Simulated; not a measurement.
# The cost of calculations on BSiH5Cl

BSiH5Cl has 8 atoms, and is taken here as neutral and with spin multiplicity 2. A geometry optimisation at the PBE0/6-31G* level (63 basis functions) finished in 39 s, on 1 thread of an AMD EPYC 7R43 (Zen 3). Every run below took under a minute.

Neighbour distances at the start: B–Cl 1.81 Å, Si–H 1.50 Å, B–H 1.19 Å. No bond of normal length joins BH2Cl and SiH3, which come within 3.34 Å. Geometry optimisation, computed with an electronic-structure code. Settings: 6-31G* (63 functions); unrestricted. PBE0 took 39 s on 1 thread of an AMD EPYC 7R43 (Zen 3). Result: energy −777.13678 hartree, dipole 0.76 D.

Neighbour distances at the start: B–Cl 1.82 Å, Si–H 1.51 Å, B–H 1.20 Å. No bond of normal length joins BH2Cl and SiH3, which come within 3.34 Å. Geometry optimisation, computed with an electronic-structure code. Settings: 6-31G* (63 functions); unrestricted. PBE took 27 s on 1 thread of an Intel Xeon Platinum 8259CL (Cascade Lake). Result: energy −777.05491 hartree, dipole 0.54 D.

The PBE0 run was launched with `dft run input.yaml --threads 1 --pin off --max-ram 2048MiB --backend cpu --events-out ev --progress --plain --runs-dir out`.

Times are wall-clock times, each measured once on a host shared with other jobs, which makes it rough. The program was a development build of December 2026, and later builds may differ in speed. Unless noted, its times include a search for a lower state from other starts. The results hold for the settings shown, and need not be converged.
